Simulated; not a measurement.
# How long does CCSD(T) take for C6H9F2?

C6H9F2 (SMILES CC[C+](C)C=C(F)F) has 17 atoms, and is taken here with a charge of +1 and with spin multiplicity 1. A run at the CCSD(T)/def2-SVP level (157 basis functions) needed 72 s, on 4 threads of an Arm Neoverse V1. Every run below took under five minutes.

Neighbour distances: C–F 1.27 Å, C–C 1.38 to 1.54 Å, C–H 1.09 to 1.11 Å. Single points, computed with an electronic-structure code. Hardware for each run: 4 threads of an Arm Neoverse V1.
- PBE0 (def2-SVPD, 238 functions; also forces): 7.8 s; energy −432.66736 hartree, HOMO–LUMO gap 5.48 eV
- MP2 (def2-TZVPP, 374 functions; 8 frozen orbitals): 19 s; energy −432.68077 hartree, correlation energy −1.46054 hartree
- CCSD(T) (def2-SVP, 157 functions; 8 frozen orbitals): 72 s; energy −431.98157 hartree, correlation energy −1.26974 hartree

No ratio to PBE0/def2-SVPD is drawn for MP2/def2-TZVPP or CCSD(T)/def2-SVP, since the runs differ in settings.

Another geometry was used too. Neighbour distances: C–F 1.29 to 1.30 Å, C–C 1.36 to 1.55 Å, C–H 1.08 to 1.10 Å. Single point, computed with an electronic-structure code. Settings: def2-SVP (157 functions); no search from other starts. r²SCAN-D4 took 1.8 s on 4 threads of an Arm Neoverse V1. Result: energy −432.88934 hartree.

The CCSD(T)/def2-SVP run was launched with `dft run input.yaml --threads 4 --pin off --max-ram 7830MiB --events-out events.jsonl --progress --plain --runs-dir runs`.

Times are wall-clock times, each measured once on a shared host, where other jobs can slow it. The times of the program are those of a development build of December 2026. Unless noted, its times include a search for a lower state from other starts. Results belong to these settings; their convergence is not shown here.
